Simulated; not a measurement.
# Timings for C4H13FN2Si: BLYP and B3LYP

C4H13FN2Si has 21 atoms, and is taken here as neutral and with spin multiplicity 1. A geometry optimisation at the B3LYP-D4/6-31G level (102 basis functions) finished in 5.7 min, on 2 threads of an Intel Xeon at 2.5 GHz (Skylake/Cascade Lake). Every run below took under ten minutes.

Neighbour distances at the start include: Si–F 1.59 Å, Si–N 1.82 Å, C–N 1.47 Å, Si–H 1.46 Å. Geometry optimisation, run with an electronic-structure code. Settings: 6-31G (102 functions). B3LYP-D4 took 5.7 min on 2 threads of an Intel Xeon at 2.5 GHz (Skylake/Cascade Lake). Result: energy −659.06970 hartree, dipole 2.68 D.

Neighbour distances at the start include: Si–F 1.59 Å, Si–N 1.82 Å, C–N 1.47 Å, Si–H 1.46 Å. Geometry optimisation, run with an electronic-structure code. Settings: STO-3G (57 functions). BLYP took 2.6 min on 1 thread of an Arm Neoverse V1. Result: energy −650.74410 hartree, dipole 0.67 D.

The B3LYP-D4/6-31G run was launched with `dft run input.yaml --threads 2 --pin off --max-ram 3072MiB --backend cpu --events-out ev --progress --plain --runs-dir out`.

Each time is the wall time of a single run on a host shared with other jobs, which makes it rough. The program was a development build of December 2026, and later builds may differ in speed. Unless noted, its times include a search for a lower state from other starts. The results hold for the settings shown, and need not be converged.
